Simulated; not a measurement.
# C2H6AlFSi: results and run times by method

C2H6AlFSi (SMILES FC=[C]([AlH2])[SiH3]) has 11 atoms, and is taken here as neutral and with spin multiplicity 1. A run at the CCSD(T)/def2-TZVPP level (261 basis functions) took 90 s, on 4 threads of an Intel Xeon Platinum 8375C (Ice Lake). Every run below took under five minutes.

Neighbour distances include: Si–C 1.86 Å, Al–C 1.93 Å, C–F 1.34 Å, C–C 1.33 Å. Single points, computed with an electronic-structure code. Hardware for each run: 4 threads of an Intel Xeon Platinum 8375C (Ice Lake).

| Method | Basis | Energy (hartree) | Correlation energy (hartree) | HOMO–LUMO gap (eV) | Dipole (D) | Wall time | Notes |
| --- | --- | --- | --- | --- | --- | --- | --- |
| LDA | def2-TZVPP (261 functions) | −708.02709 | – | 4.23 | – | 2.0 s |  |
| revPBE-D4 | def2-TZVPP (261 functions) | −711.48867 | – | 4.36 | – | 2.0 s |  |
| B97M-V | def2-TZVPP (261 functions) | −711.47744 | – | 4.71 | – | 7.0 s |  |
| r²SCAN-D4 | def2-TZVPP (261 functions) | −711.49313 | – | 4.78 | 0.95 | 3.6 s | also forces |
| CAM-B3LYP-D4 | def2-TZVPP (261 functions) | −711.58712 | – | 8.51 | – | 3.5 s |  |
| HSE06-D4 | def2-TZVPP (261 functions) | −711.18706 | – | 5.50 | – | 2.9 s |  |
| PBE0-D4 | def2-TZVPP (261 functions) | −711.20914 | – | 6.27 | – | 2.6 s |  |
| PBE-QIDH | def2-TZVPP (261 functions) | −711.00336 | – | – | – | 5.5 s | 13 frozen orbitals |
| MP2 | def2-QZVPP (491 functions) | −710.43129 | −0.83105 | – | – | 19 s | 13 frozen orbitals |
| RPA@PBE | def2-TZVPP (261 functions) | −710.82460 | −1.31624 | – | – | 6.0 s | 13 frozen orbitals |
| CCSD(T) | def2-TZVPP (261 functions) | −710.42693 | −0.85067 | – | – | 90 s | 13 frozen orbitals |

At the same numerical settings on the same kind of machine, PBE-QIDH/def2-TZVPP took about 2.7 times as long as LDA/def2-TZVPP, RPA@PBE/def2-TZVPP about 3.0 times and CCSD(T)/def2-TZVPP about 45 times. No ratio to LDA/def2-TZVPP is drawn for r²SCAN-D4/def2-TZVPP or MP2/def2-QZVPP, since the runs differ in settings.

The CCSD(T)/def2-TZVPP run was launched with `dft run in.yaml --threads 4 --pin off --events-out ev --progress --plain --max-ram 10444MiB`.

Each time is the wall time of a single run on a shared host, where other jobs can slow it. The times of the program are those of a development build of December 2026. Unless noted, its times include a search for a lower state from other starts. Results belong to these settings; their convergence is not shown here.
